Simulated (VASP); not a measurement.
# The cost of calculations on Si4O4

The system is a slab of composition Si4O4. A run at the r²SCAN-D3(BJ) level (8 atoms, 8×12×1 k mesh) took 23 min in VASP, with 1 MPI rank on an AMD EPYC (Zen 5).

Cell: 8 atoms, edges of 4.435, 2.675 and 21.714 Å, angles of 90°. Single points with forces and stress, computed with VASP 6.6.1. Settings: no spin polarisation.

| Method | Basis | k mesh | Gap (eV) | Largest force (eV/Å) | Wall time | Hardware | Notes |
| --- | --- | --- | --- | --- | --- | --- | --- |
| PBE-D3(BJ) | PAW (O, Si), 520 eV | 6×10×1 | 1.25 | 0.047 | 4.0 min | 1 MPI rank, Intel Xeon |  |
| r²SCAN-D3(BJ) | PAW (O, Si), 580 eV | 8×12×1 | 1.28 | 0.477 | 23 min | 1 MPI rank, AMD EPYC (Zen 5) | also fields on a grid |

No cost ratio is given, since the runs differ in hardware and settings. The time of r²SCAN-D3(BJ) includes a first step with PBE, which took 6.1 min.

Each step of the r²SCAN-D3(BJ) run was launched with `mpirun -np 1 vasp_std > vasp.out`.

Times are wall-clock times, each measured once on a shared host, where other jobs can slow it. Gaps lie between the cell's highest filled and lowest empty level on the k mesh. Results belong to these settings; their convergence is not shown here.
